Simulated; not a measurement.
# How long does ωB97 take for C2H3AlClNO?

C2H3AlClNO (SMILES [CH3][Al]([Cl])[N]=C=O) has 9 atoms, and is taken here as neutral and with spin multiplicity 3, which need not be its ground state. A run at the ωB97/x2c-TZVPPall level (250 basis functions) finished in 37 s, on 4 threads of an Arm Neoverse V1. Every run below took under a minute.

Neighbour distances include: Al–Cl 2.09 Å, Al–N 1.76 Å, Al–C 1.93 Å, C–O 1.16 Å. Single point, computed with an electronic-structure code. Settings: 6-31G (68 functions); restricted open-shell. PBEsol-D3(BJ)-ATM took 9.5 s on 4 threads of an Arm Neoverse V1. Result: energy −907.91272 hartree.

Another geometry was used too. Neighbour distances include: Al–Cl 2.34 Å, Al–N 1.97 Å, Al–C 2.16 Å, C–O 1.30 Å. The geometry need not be a minimum. Single point with forces, computed with an electronic-structure code. Settings: x2c-TZVPPall (250 functions); restricted open-shell. ωB97 took 37 s on 4 threads of an Arm Neoverse V1. Result: energy −912.47929 hartree, dipole 7.40 D.

The ωB97/x2c-TZVPPall run was launched with `dft run in.yaml --threads 4 --pin off --events-out ev --progress --plain --max-ram 10444MiB`.

Each time is the wall time of a single run on a shared host, where other jobs can slow it. The program was a development build of December 2026, and later builds may differ in speed. Unless noted, its times include a search for a lower state from other starts. The results hold for the settings shown, and need not be converged.
